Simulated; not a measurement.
# C3H9ClZr at 4 levels of theory: results, times and hardware

C3H9ClZr (SMILES [CH3][Zr]([CH3])([CH3])[Cl]) has 14 atoms, and is taken here as neutral and with spin multiplicity 3, which need not be its ground state. A run at the CCSD(T)/def2-SVP level (136 basis functions) needed 4.4 min, on 2 threads of an Arm Neoverse V2. Every run below took under five minutes.

Neighbour distances: Zr–Cl 2.38 Å, Zr–C 2.21 to 2.75 Å, C–H 1.09 to 1.11 Å. Single points, computed with an electronic-structure code. Settings: unrestricted; core potential. Each one ran with 2 threads of an Arm Neoverse V2.

| Method | Basis | Energy (hartree) | Correlation energy (hartree) | Wall time | Notes |
| --- | --- | --- | --- | --- | --- |
| MP2 | def2-TZVPP (317 functions) | −625.97949 | −1.04291 | 47 s | 8 frozen orbitals |
| CCSD(T) | def2-SVP (136 functions) | −625.51061 | −0.87785 | 4.4 min | 8 frozen orbitals |

No ratio is drawn from the two times, since the runs differ in settings.

Another geometry was used too. Neighbour distances: Zr–Cl 2.36 Å, Zr–C 2.20 Å, C–H 1.10 to 1.11 Å. Single point, run with an electronic-structure code. Settings: def2-SVPD (193 functions); unrestricted; core potential. PBE0 took 3.9 min on 2 threads of an Arm Neoverse V2. Result: energy −626.36279 hartree.

Another geometry was used too. Neighbour distances: Zr–Cl 2.34 Å, Zr–C 2.30 Å, C–H 1.10 Å. Single point, computed with an electronic-structure code. Settings: def2-SVP (136 functions); unrestricted; no search from other starts; core potential. r²SCAN-D4 took 18 s on 2 threads of an Arm Neoverse V2. Result: energy −626.60167 hartree.

The CCSD(T)/def2-SVP run was launched with `dft run input.yaml --threads 2 --pin off --max-ram 6090MiB --events-out events.jsonl --progress --plain --runs-dir runs`.

Times are wall-clock times, each measured once on a host shared with other jobs, which makes it rough. The times of the program are those of a development build of December 2026. Unless noted, its times include a search for a lower state from other starts. The results hold for the settings shown, and need not be converged.
